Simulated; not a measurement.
# Si2H4S at 6 levels of theory: results, times and hardware

Si2H4S has 7 atoms, and is taken here as neutral and with spin multiplicity 1. A run at the CCSD(T)/def2-TZVPP level (182 basis functions) finished in 31 s, on 2 threads of an Arm Neoverse V1. Every run below took under a minute.

Neighbour distances: Si–S 2.21 to 2.22 Å, Si–Si 2.30 Å, S–H 1.38 Å, Si–H 1.50 Å. Single points, computed with an electronic-structure code. Settings: def2-TZVPP (182 functions). Hardware for each run: 2 threads of an Arm Neoverse V1.

| Method | Energy (hartree) | Correlation energy (hartree) | HOMO–LUMO gap (eV) | Wall time | Notes |
| --- | --- | --- | --- | --- | --- |
| PBE-D4 | −979.02783 | – | – | 2.4 s |  |
| r²SCAN-D4 | −979.40493 | – | – | 5.0 s |  |
| B3LYP-D4 | −979.55212 | – | – | 3.0 s |  |
| PBE0-D4 | −979.10725 | – | 3.42 | 3.4 s |  |
| ωB97M-V | −979.40374 | – | – | 11 s |  |
| CCSD(T) | −978.10413 | −0.51285 | – | 31 s | 15 frozen orbitals |

On like hardware and at like settings, r²SCAN-D4 took about 2.1 times as long as PBE-D4, ωB97M-V about 4.7 times and CCSD(T) about 13 times.

The CCSD(T) run was launched with `dft run in.yaml --threads 2 --pin off --events-out ev --progress --plain --max-ram 4352MiB`.

Times are wall-clock times, each measured once on a host shared with other jobs, which makes it rough. The times of the program are those of a development build of December 2026. Unless noted, its times include a search for a lower state from other starts. Results belong to these settings; their convergence is not shown here.
